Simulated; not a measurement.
# ScGa3N2: results and run times by method

The system is a crystal of composition ScGa3N2. A run at the r²SCAN level (6 atoms, 12×12×4 k mesh) needed 17 s, on 1 thread of an Intel Xeon 6975P-C (Granite Rapids). Every run below took under a minute.

Cell: 6 atoms, space group P-3m1, edges of 3.183, 3.183 and 9.057 Å, angles of 90°, 90° and 120°, 13.24 Å³ per atom. Single points with forces and stress, computed with an electronic-structure code. Settings: a 12×12×4 k mesh; no spin polarisation. Each one ran with 1 thread of an Intel Xeon 6975P-C (Granite Rapids).

| Method | Basis | Gap (eV) | Pressure (GPa) | Largest force (eV/Å) | Wall time | Notes |
| --- | --- | --- | --- | --- | --- | --- |
| PBE | PAW, 420 eV | none | 0.0 | 0.002 | 48 s | also bands on a path, DOS, Bader charges and populations |
| r²SCAN | PAW, 500 eV | none | −4.0 | 0.115 | 17 s |  |

No cost ratio is given, since the runs differ in settings.

The r²SCAN run was launched with `dft run input.yaml --threads 1 --pin off --max-ram 2560MiB --backend cpu --events-out ev --progress --plain --runs-dir out`.

Times are wall-clock times, each measured once on a host shared with other jobs, which makes it rough. The times of the program are those of a development build of December 2026. Results belong to these settings; their convergence is not shown here.
